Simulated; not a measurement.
# Mo18S34 at 4 levels of theory: results, times and hardware

The system is a supercell of composition Mo18S34 with a charge of +2 per cell. A run at the HSE06 level (52 atoms, 1×1×1 shifted k mesh) finished in 30 s, on one NVIDIA H100 GPU and 2 threads of an AMD EPYC 7R13 (Zen 3), building on an earlier run. Every run below took under a minute.

Cell: 52 atoms, edges of 9.367, 9.367 and 12.083 Å, angles of 90°, 90° and 120°, 17.66 Å³ per atom. Single points with forces, run with an electronic-structure code. Settings: a 1×1×1 shifted k mesh; no spin polarisation. Each run used one NVIDIA H100 GPU and 2 threads of an AMD EPYC 7R13 (Zen 3).

| Method | Basis | Gap (eV) | Largest force (eV/Å) | Wall time | Notes |
| --- | --- | --- | --- | --- | --- |
| LDA | PAW (an earlier set), 420 eV | 0.15 | 0.433 | 8.5 s |  |
| PBE | PAW (an earlier set), 550 eV | 0.15 | 0.011 | 14 s |  |
| r²SCAN | PAW (an earlier set), 500 eV | 0.17 | 0.226 | 13 s |  |
| HSE06 | PAW (an earlier set), 420 eV | – | 0.574 | 30 s | started from an earlier run; also populations and analysis of states |

No ratio to PBE is drawn for r²SCAN or HSE06, since the runs differ in settings. At one k point in this cell, the results of HSE06 may be off.

Times are wall-clock times, each measured once on a host shared with other jobs, which makes it rough. Other jobs may have used the GPU too. The program was a development build of December 2026, and later builds may differ in speed. Gaps lie between the cell's highest filled and lowest empty level on the k mesh. The 1×1×1 mesh is coarse, and a denser one would cost more. The results hold for the settings shown, and need not be converged.
